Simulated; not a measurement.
# The cost of calculations on C3NaSe

C3NaSe has 5 atoms, and is taken here as neutral and with spin multiplicity 2. A run at the CCSD(T)/def2-SVP level (89 basis functions) needed 23 s, on 2 threads of an Arm Neoverse V2. Every run below took under a minute.

Neighbour distances: Na–Se 2.87 Å, C–Se 1.80 Å, Na–C 2.37 to 2.65 Å, C–C 1.36 to 1.46 Å. Single points, run with an electronic-structure code. Settings: unrestricted. Hardware for each run: 2 threads of an Arm Neoverse V2.
- MP2 (def2-TZVPP, 173 functions; 13 frozen orbitals): 12 s; energy −2676.07471 hartree, correlation energy −0.85709 hartree
- CCSD(T) (def2-SVP, 89 functions; 13 frozen orbitals): 23 s; energy −2675.35834 hartree, correlation energy −0.62710 hartree

No cost ratio is given, since the runs differ in settings.

Another geometry was used too. Neighbour distances: Na–Se 2.92 Å, C–Se 1.76 Å, Na–C 2.21 to 2.61 Å, C–C 1.38 to 1.46 Å. Single point, run with an electronic-structure code. Settings: def2-SVP (89 functions); unrestricted; no search from other starts. r²SCAN-D4 took 3.3 s on 2 threads of an Arm Neoverse V2. Result: energy −2677.49663 hartree.

The CCSD(T)/def2-SVP run was launched with `dft run input.yaml --threads 2 --pin off --max-ram 4350MiB --events-out events.jsonl --progress --plain --runs-dir runs`.

Times are wall-clock times, each measured once on a shared host, where other jobs can slow it. The program was a development build of December 2026, and later builds may differ in speed. Unless noted, its times include a search for a lower state from other starts. Results belong to these settings; their convergence is not shown here.
